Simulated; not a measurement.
# How long does B3LYP take for GePH5F2?

GePH5F2 has 9 atoms, and is taken here as neutral and with spin multiplicity 1. A geometry optimisation at the B3LYP/def2-SVP level (103 basis functions) finished in 38 s, on 2 threads of an Arm Neoverse V2. Every run below took under a minute.

Neighbour distances at the start include: Ge–P 2.29 Å, Ge–F 1.79 Å, Ge–H 1.54 Å, P–H 1.43 to 1.44 Å. No bond of normal length joins GePH4F and HF, which come within 1.71 Å. Geometry optimisation, computed with an electronic-structure code. Settings: def2-SVP (103 functions). B3LYP took 38 s on 2 threads of an Arm Neoverse V2. Result: energy −2620.62477 hartree, dipole 2.50 D.

Neighbour distances at the start include: Ge–P 2.29 Å, Ge–F 1.77 Å, Ge–H 1.55 Å, P–H 1.44 Å. No bond of normal length joins GePH4F and HF, which come within 2.62 Å. Geometry optimisation, computed with an electronic-structure code. Settings: def2-SVP (103 functions). PBE-D4 took 12 s on 2 threads of an Intel Xeon 6975P-C (Granite Rapids). Result: energy −2619.88130 hartree, dipole 1.68 D.

The B3LYP run was launched with `dft run input.yaml --threads 2 --pin off --max-ram 3072MiB --backend cpu --events-out ev --progress --plain --runs-dir out`.

Times are wall-clock times, each measured once on a host shared with other jobs, which makes it rough. The times of the program are those of a development build of December 2026. Unless noted, its times include a search for a lower state from other starts. The results hold for the settings shown, and need not be converged.
